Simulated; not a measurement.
# How long does PBE0 take for C7H6I?

C7H6I (SMILES [CH2+]c1ccccc1I) has 14 atoms, and is taken here with a charge of +1 and with spin multiplicity 3, which need not be its ground state. A geometry optimisation at the PBE0-D4/def2-TZVP level (303 basis functions) finished in 2.0 min, on 4 threads of an Arm Neoverse V2. Every run below took under five minutes.

Neighbour distances at the start: C–I 2.07 Å, C–C 1.40 to 1.45 Å, C–H 1.10 Å. Geometry optimisations, run with an electronic-structure code. Settings: unrestricted; core potential.
- PBE-D4 (def2-SVP, 154 functions): 9.0 s on 4 threads of an Intel Xeon 6975P-C (Granite Rapids); energy −567.16178 hartree
- HF (def2-SVP, 154 functions): 47 s on 4 threads of an Intel Xeon 6975P-C (Granite Rapids); energy −564.70498 hartree
- PBE0-D4 (def2-TZVP, 303 functions): 2.0 min on 4 threads of an Arm Neoverse V2; energy −567.50050 hartree

No ratio to PBE-D4/def2-SVP is drawn for PBE0-D4/def2-TZVP, since the runs differ in hardware and settings. ⟨S²⟩ of the unrestricted determinant reaches 2.16, against 2.00 for a pure spin state.

The PBE0-D4/def2-TZVP run was launched with `dft run input.yaml --threads 4 --pin off --max-ram 10240MiB --backend cpu --events-out ev --progress --plain --runs-dir out`.

Each time is the wall time of a single run on a shared host, where other jobs can slow it. The times of the program are those of a development build of December 2026. Unless noted, its times include a search for a lower state from other starts. Results belong to these settings; their convergence is not shown here.
